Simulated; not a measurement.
# What PBE and PBE0 cost for Ru2H4

Ru2H4 has 6 atoms, and is taken here as neutral and with spin multiplicity 3, which need not be its ground state. A run at the PBE0-D4/def2-TZVP level (104 basis functions) finished in 1.8 s, on 4 threads of an Arm Neoverse V2.

Neighbour distances: Ru–Ru 2.17 Å, Ru–H 1.56 Å. Single points, run with an electronic-structure code. Settings: def2-TZVP (104 functions); unrestricted; no search from other starts; core potential. Each run used 4 threads of an Arm Neoverse V2.
- PBE-D4 (started from an earlier run): 1.2 s; energy −192.20881 hartree
- r²SCAN-D4 (started from an earlier run): 2.6 s; energy −192.22362 hartree
- PBE0-D4: 1.8 s; energy −192.09399 hartree

No ratio to PBE-D4 is drawn for r²SCAN-D4 or PBE0-D4, because of different settings or a start from an earlier run.

The PBE0-D4 run was launched with `dft run in.yaml --threads 4 --pin off --events-out ev --progress --plain --max-ram 3916MiB`.

Each time is the wall time of a single run on a shared host, where other jobs can slow it. The times of the program are those of a development build of December 2026. Results belong to these settings; their convergence is not shown here.
